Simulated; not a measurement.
# AgSnH2O at 2 levels of theory: results, times and hardware

AgSnH2O has 5 atoms, and is taken here as neutral and with spin multiplicity 2. A run at the CCSD(T)/def2-SVP level (81 basis functions) took 2.3 min, on 1 thread of an AMD EPYC (Zen 3). Every run below took under five minutes.

Neighbour distances: Ag–Sn 2.80 Å, Sn–O 2.00 Å, Ag–H 1.67 Å, O–H 0.97 Å. Single points, computed with an electronic-structure code. Settings: unrestricted; core potential. Hardware for each run: 1 thread of an AMD EPYC (Zen 3).

| Method | Basis | Energy (hartree) | Correlation energy (hartree) | Wall time | Notes |
| --- | --- | --- | --- | --- | --- |
| MP2 | def2-TZVPP (165 functions) | −436.76057 | −1.24792 | 51 s | 5 frozen orbitals |
| CCSD(T) | def2-SVP (81 functions) | −436.03238 | −0.66479 | 2.3 min | 5 frozen orbitals |

No cost ratio is given, since the runs differ in settings.

The CCSD(T)/def2-SVP run was launched with `dft run input.yaml --threads 1 --pin off --max-ram 2610MiB --events-out events.jsonl --progress --plain --runs-dir runs`.

Times are wall-clock times, each measured once on a shared host, where other jobs can slow it. The program was a development build of December 2026, and later builds may differ in speed. Unless noted, its times include a search for a lower state from other starts. The results hold for the settings shown, and need not be converged.
